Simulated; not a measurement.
InSiH3OBr: results and run times by method

InSiH3OBr (SMILES [SiH3][O][In][Br]) has 7 atoms, and is taken here as neutral and with spin multiplicity 2. A run at the CCSD(T)/def2-SVP level (105 basis functions) took 29 s, on 4 threads of an Arm Neoverse V1. Every run below took under a minute.

Neighbour distances: In–Br 2.50 Å, In–O 1.99 Å, Si–O 1.63 Å, Si–H 1.49 Å. Single points, computed with an electronic-structure code. Settings: unrestricted; core potential.

Method      Basis                       Energy (hartree)  Correlation energy (hartree)  Dipole (D)  Wall time  Hardware                                             Notes
LDA         def2-TZVPP (213 functions)  −3125.35192       –                             –           2.9 s      4 threads, Arm Neoverse V1
BLYP-D4     def2-TZVPP (213 functions)  −3130.93180       –                             –           5.5 s      4 threads, Arm Neoverse V1
B97M-V      def2-TZVPP (213 functions)  −3130.39003       –                             –           16 s       4 threads, Arm Neoverse V1
r²SCAN-D4   def2-TZVPP (213 functions)  −3130.94537       –                             2.25        12 s       4 threads, Arm Neoverse V1                           also forces
HF          def2-SVP (105 functions)    −3126.80261       –                             3.00        20 s       1 thread, Intel Xeon Platinum 8259CL (Cascade Lake)  also forces
HSE06-D4    def2-TZVPP (213 functions)  −3130.44265       –                             –           7.0 s      4 threads, Arm Neoverse V1
PBE0-D4     def2-TZVPP (213 functions)  −3130.44954       –                             –           7.0 s      4 threads, Arm Neoverse V1
r²SCAN0-D4  def2-TZVPP (213 functions)  −3130.89380       –                             –           13 s       4 threads, Arm Neoverse V1
B2PLYP      def2-TZVPP (213 functions)  −3130.18504       –                             –           13 s       4 threads, Arm Neoverse V1                           19 frozen orbitals
MP2         def2-TZVPP (213 functions)  −3128.22288       −0.89176                      –           9.5 s      4 threads, Arm Neoverse V1                           19 frozen orbitals
RPA@PBE     def2-TZVPP (213 functions)  −3128.63606       −1.38317                      –           10 s       4 threads, Arm Neoverse V1                           19 frozen orbitals
CCSD(T)     def2-SVP (105 functions)    −3127.42528       −0.62269                      –           29 s       4 threads, Arm Neoverse V1                           19 frozen orbitals

No ratio to LDA/def2-TZVPP is drawn for the higher levels, because of different settings or searches for a lower state.

The CCSD(T)/def2-SVP run was launched with:
    dft run in.yaml --threads 4 --pin off --events-out ev --progress --plain --max-ram 10444MiB

Each time is the wall time of a single run on a shared host, where other jobs can slow it. The program was a development build of December 2026, and later builds may differ in speed. Unless noted, its times include a search for a lower state from other starts. The results hold for the settings shown, and need not be converged.
